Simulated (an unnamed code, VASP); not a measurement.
# How long does r²SCAN take for In2O3?

The system is a crystal of composition In2O3. A run at the r²SCAN level (10 atoms, 5×5×5 k mesh) took 7.9 min in VASP, with 1 MPI rank on an Intel Xeon (Emerald Rapids).

Starting cell: 10 atoms, space group Pn-3m, edges of 5.160 Å, angles of 90°, 13.74 Å³ per atom. Relaxation of cell and atoms, computed with the unnamed code. Settings: plane waves to 420 eV with PAW; an 8×8×8 k mesh; no spin polarisation; PBE. Result: relaxed volume 14.04 Å³/atom, no gap.

Another cell: 10 atoms, space group Pn-3m, edges of 5.125 Å, angles of 90°, 13.46 Å³ per atom. Single point, computed with VASP 6.6.1. Settings: plane waves to 660 eV with PAW (In_d, O); a 5×5×5 k mesh; no spin polarisation. r²SCAN took 7.9 min with 1 MPI rank on an Intel Xeon (Emerald Rapids). Result: no gap, pressure 0.8 GPa.

The time of r²SCAN includes a first step with PBE, which took 1.9 min.

Each step of the r²SCAN run was launched with `mpirun -np 1 vasp_std > vasp.out`.

Each time is the wall time of a single run on a shared host, where other jobs can slow it. The unnamed code was a development build of December 2026. The results hold for the settings shown, and need not be converged.
